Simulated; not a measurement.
How long does r²SCAN take for C3H3F3O2?

C3H3F3O2 (SMILES O=CCOC(F)(F)F) has 11 atoms, and is taken here as neutral and with spin multiplicity 1. A run at the r²SCAN-D4/def2-SVP level (127 basis functions) took 4.8 s, on 2 threads of an Arm Neoverse N1. Every run below took under ten seconds.

Neighbour distances: C–F 1.32 to 1.35 Å, C–O 1.19 to 1.43 Å, C–C 1.52 Å, C–H 1.09 to 1.11 Å. Single points, computed with an electronic-structure code. Hardware for each run: 2 threads of an Arm Neoverse N1.

Method     Basis                     Energy (hartree)  Wall time  Notes
r²SCAN-D4  def2-SVP (127 functions)  −565.39985        4.8 s      no search from other starts
HF         STO-3G (43 functions)     −555.74057        0.47 s

No ratio is drawn from the two times, since the runs differ in settings.

The r²SCAN-D4/def2-SVP run was launched with:
    dft run input.yaml --threads 2 --pin off --max-ram 4350MiB --events-out events.jsonl --progress --plain --runs-dir runs

Times are wall-clock times, each measured once on a host shared with other jobs, which makes it rough. The times of the program are those of a development build of December 2026. Unless noted, its times include a search for a lower state from other starts. Results belong to these settings; their convergence is not shown here.
